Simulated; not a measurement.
The cost of calculations on Ga3H2

Ga3H2 has 5 atoms, and is taken here with a charge of −1 and with spin multiplicity 1. A run at the PBE0-D4/def2-TZVPD level (180 basis functions) took 3.2 s, on 4 threads of an Arm Neoverse V2, building on an earlier run.

Neighbour distances: Ga–Ga 2.43 to 2.72 Å, Ga–H 1.59 Å. Single points, run with an electronic-structure code. Settings: def2-TZVPD (180 functions); no search from other starts; started from an earlier run. Hardware for each run: 4 threads of an Arm Neoverse V2.

Method     Energy (hartree)  HOMO–LUMO gap (eV)  Wall time
PBE-D4     −5774.94016       0.93                2.0 s
r²SCAN-D4  −5775.77333       1.17                4.1 s
PBE0-D4    −5775.04600       2.14                3.2 s

No ratio to PBE-D4 is drawn for r²SCAN-D4 or PBE0-D4, because of a start from an earlier run. The highest filled level lies above zero in at least one run, where the extra charge is then held only by the finite basis.

The PBE0-D4 run was launched with:
    dft run in.yaml --threads 4 --pin off --events-out ev --progress --plain --max-ram 3916MiB

Times are wall-clock times, each measured once on a shared host, where other jobs can slow it. The program was a development build of December 2026, and later builds may differ in speed. Results belong to these settings; their convergence is not shown here.
